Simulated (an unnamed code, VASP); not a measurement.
What PBEsol and HSE06 cost for Cd2F4

The system is an interface cell of composition Cd2F4.

Cell: 6 atoms, edges of 3.807, 3.807 and 5.384 Å, angles of 90°. Single points with forces, populations and analysis of states, computed with the unnamed code. Settings: a 4×4×2 k mesh; no spin polarisation. Each one ran with one NVIDIA GB200 GPU and 8 threads of an Arm Neoverse V2.

Method  Basis        Gap (eV)
r²SCAN  PAW, 500 eV  3.80
HSE06   PAW, 420 eV  5.22

The cell is the same as above. Single points with forces and stress, run with VASP 6.6.1. Settings: no spin polarisation. Each one ran with 1 MPI rank on an Intel Xeon.

Method  Basis                k mesh  Gap (eV)  Wall time
PBEsol  PAW (Cd, F), 520 eV  6×6×4   2.91      41 s
r²SCAN  PAW (Cd, F), 580 eV  4×4×2   3.76      95 s
HSE06   PAW (Cd, F), 520 eV  4×4×2   5.17      38 min

No ratio to PBEsol is drawn for r²SCAN or HSE06, since the runs differ in settings. The times of r²SCAN and HSE06 include a first step with PBE, which took 26 s and 19 s.

The HSE06 (unnamed code) run was launched with:
    dft run in.yaml --threads 8 --pin off --max-ram 118750MiB --runs-dir r --events-out ev --progress --plain --backend cuda --devices 0, --max-vram 170GiB

Each time is the wall time of a single run on a host shared with other jobs, which makes it rough. Other jobs may have used the GPU too. The unnamed code was a development build of December 2026. Gaps lie between the cell's highest filled and lowest empty level on the k mesh. The results hold for the settings shown, and need not be converged.
